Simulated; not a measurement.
# What PBE and PBE0 cost for C10H26GeN2

C10H26GeN2 has 39 atoms, and is taken here with a charge of +1 and with spin multiplicity 2. A run at the PBE0-D4/def2-TZVP level (576 basis functions) needed 14 s, on one NVIDIA H100 GPU and 2 threads of an AMD EPYC 7R13 (Zen 3). Every run below took under a minute.

Neighbour distances include: Ge–N 1.86 Å, Ge–C 1.97 Å, C–N 1.45 Å, C–C 1.53 to 1.54 Å. Single points, run with an electronic-structure code. Settings: def2-TZVP (576 functions); unrestricted; no search from other starts; density fitting. Each one ran with one NVIDIA H100 GPU and 2 threads of an AMD EPYC 7R13 (Zen 3).

| Method | Energy (hartree) | Wall time | Notes |
| --- | --- | --- | --- |
| PBE-D4 | −2582.20171 | 7.0 s | started from an earlier run |
| PBE0-D4 | −2582.32145 | 14 s |  |
| ωB97M-V | −2582.76446 | 23 s | started from an earlier run |

No ratio to PBE-D4 is drawn for PBE0-D4 or ωB97M-V, because of different settings or a start from an earlier run.

The PBE0-D4 run was launched with `dft run in.yaml --threads 2 --pin off --events-out ev --progress --plain --max-ram 22528MiB --backend cuda --devices 0, --max-vram 18GiB`.

Each time is the wall time of a single run on a shared host, where other jobs can slow it. Other jobs may have used the GPU too. The program was a development build of December 2026, and later builds may differ in speed. The results hold for the settings shown, and need not be converged.
